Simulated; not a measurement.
# What PBEsol and HSE06 cost for Mg32HO31

The system is a supercell of composition Mg32HO31 with a charge of +1 per cell. A run at the HSE06 level (64 atoms, 1×1×1 shifted k mesh) took 9.3 s, on one NVIDIA GB200 GPU and 8 threads of an Arm Neoverse V2. Every run below took under ten seconds.

Cell: 64 atoms, edges of 8.429 Å, angles of 90°, 9.36 Å³ per atom. Single point with forces, populations and analysis of states, computed with an electronic-structure code. Settings: plane waves to 420 eV with PAW; a 1×1×1 shifted k mesh; no spin polarisation; symmetry off. HSE06 took 9.3 s on one NVIDIA GB200 GPU and 8 threads of an Arm Neoverse V2. Result: gap 7.44 eV, largest force 0.117 eV/Å.

Starting cell: 64 atoms, edges of 8.429 Å, angles of 90°, 9.36 Å³ per atom. Its atoms' positions may differ from those above. Relaxation of the atoms, computed with an electronic-structure code. Further output: populations. Settings: plane waves to 420 eV with PAW; a 1×1×1 shifted k mesh; no spin polarisation; symmetry off. PBEsol took 2.8 s on one NVIDIA GB200 GPU and 8 threads of an Arm Neoverse V2. Result: gap 5.59 eV.

The HSE06 run was launched with `dft run in.yaml --threads 8 --pin off --max-ram 118750MiB --runs-dir r --events-out ev --progress --plain --backend cuda --devices 0, --max-vram 170GiB`.

Times are wall-clock times, each measured once on a shared host, where other jobs can slow it. Other jobs may have used the GPU too. The times of the program are those of a development build of December 2026. Gaps lie between the cell's highest filled and lowest empty level on the k mesh. The 1×1×1 mesh is coarse, and a denser one would cost more. Results belong to these settings; their convergence is not shown here.
